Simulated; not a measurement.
# Timings for CHGaO2: HF and r²SCAN

CHGaO2 has 5 atoms, and is taken here as neutral and with spin multiplicity 1. A run at the r²SCAN-D4/def2-SVP level (79 basis functions) took 2.9 s, on 1 thread of an Intel Xeon at 2.5 GHz (Skylake/Cascade Lake).

Neighbour distances: C–O 1.14 to 1.15 Å. No bond of normal length joins CO2, Ga and H, which come within 1.97 Å. Single points, run with an electronic-structure code. Each one ran with 1 thread of an Intel Xeon at 2.5 GHz (Skylake/Cascade Lake).

| Method | Basis | Energy (hartree) | Wall time | Notes |
| --- | --- | --- | --- | --- |
| r²SCAN-D4 | def2-SVP (79 functions) | −2113.49372 | 2.9 s | no search from other starts |
| HF | STO-3G (34 functions) | −2086.37066 | 2.4 s |  |

No ratio is drawn from the two times, since the runs differ in settings.

The r²SCAN-D4/def2-SVP run was launched with `dft run input.yaml --threads 1 --pin off --max-ram 2610MiB --events-out events.jsonl --progress --plain --runs-dir runs`.

Times are wall-clock times, each measured once on a host shared with other jobs, which makes it rough. The program was a development build of December 2026, and later builds may differ in speed. Unless noted, its times include a search for a lower state from other starts. Results belong to these settings; their convergence is not shown here.
